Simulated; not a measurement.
CH7FSSi2 at 2 levels of theory: results, times and hardware

CH7FSSi2 (SMILES C[SiH](F)S[SiH3]) has 12 atoms, and is taken here as neutral and with spin multiplicity 3, which need not be its ground state. A run at the PBE0-DH/def2-TZVPP level (286 basis functions) finished in 17 s, on 4 threads of an Arm Neoverse V2.

Neighbour distances include: Si–S 2.14 to 2.15 Å, Si–F 1.62 Å, Si–C 1.88 Å, Si–H 1.45 to 1.46 Å. Single point, run with an electronic-structure code. Settings: def2-SVP (117 functions); unrestricted; no search from other starts. r²SCAN-D4 took 3.9 s on 2 threads of an Intel Xeon at 2.7 GHz. Result: energy −1118.67712 hartree.

Another geometry was used too. Neighbour distances include: Si–S 2.13 to 2.14 Å, Si–F 1.60 Å, Si–C 1.85 Å, Si–H 1.48 to 1.49 Å. Single point, run with an electronic-structure code. Settings: def2-TZVPP (286 functions); unrestricted; density fitting. PBE0-DH (17 frozen orbitals) took 17 s on 4 threads of an Arm Neoverse V2. Result: energy −1118.75494 hartree.

The PBE0-DH/def2-TZVPP run was launched with:
    dft run in.yaml --threads 4 --pin off --events-out ev --progress --plain --max-ram 10444MiB

Times are wall-clock times, each measured once on a shared host, where other jobs can slow it. The program was a development build of December 2026, and later builds may differ in speed. Unless noted, its times include a search for a lower state from other starts. The results hold for the settings shown, and need not be converged.
